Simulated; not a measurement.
How long does CCSD(T) take for C3H5LiO?

C3H5LiO (SMILES [Li][O]C=CC) has 10 atoms, and is taken here as neutral and with spin multiplicity 1. A run at the CCSD(T)/def2-SVP level (90 basis functions) finished in 11 s, on 1 thread of an Arm Neoverse V2.

Neighbour distances: C–O 1.32 Å, C–C 1.35 to 1.50 Å, Li–O 1.59 Å, C–H 1.09 to 1.11 Å. Single points, computed with an electronic-structure code. Each run used 1 thread of an Arm Neoverse V2.

Method   Basis                       Energy (hartree)  Correlation energy (hartree)  HOMO–LUMO gap (eV)  Dipole (D)  Wall time  Notes
PBE0     def2-TZVPD (213 functions)  −199.92036        –                             3.51                6.70        12 s       also forces
MP2      def2-TZVPP (213 functions)  −199.69634        −0.78159                      –                   –           7.2 s      4 frozen orbitals
CCSD(T)  def2-SVP (90 functions)     −199.35549        −0.66309                      –                   –           11 s       4 frozen orbitals

No ratio to PBE0/def2-TZVPD is drawn for MP2/def2-TZVPP or CCSD(T)/def2-SVP, since the runs differ in settings.

Another geometry was used too. Neighbour distances: C–O 1.32 Å, C–C 1.33 to 1.50 Å, Li–O 1.56 Å, C–H 1.08 to 1.10 Å. Single point, run with an electronic-structure code. Settings: def2-SVP (90 functions); no search from other starts. r²SCAN-D4 took 3.3 s on 1 thread of an Arm Neoverse V2. Result: energy −199.82326 hartree.

The CCSD(T)/def2-SVP run was launched with:
    dft run input.yaml --threads 1 --pin off --max-ram 2610MiB --events-out events.jsonl --progress --plain --runs-dir runs

Each time is the wall time of a single run on a shared host, where other jobs can slow it. The program was a development build of December 2026, and later builds may differ in speed. Unless noted, its times include a search for a lower state from other starts. Results belong to these settings; their convergence is not shown here.
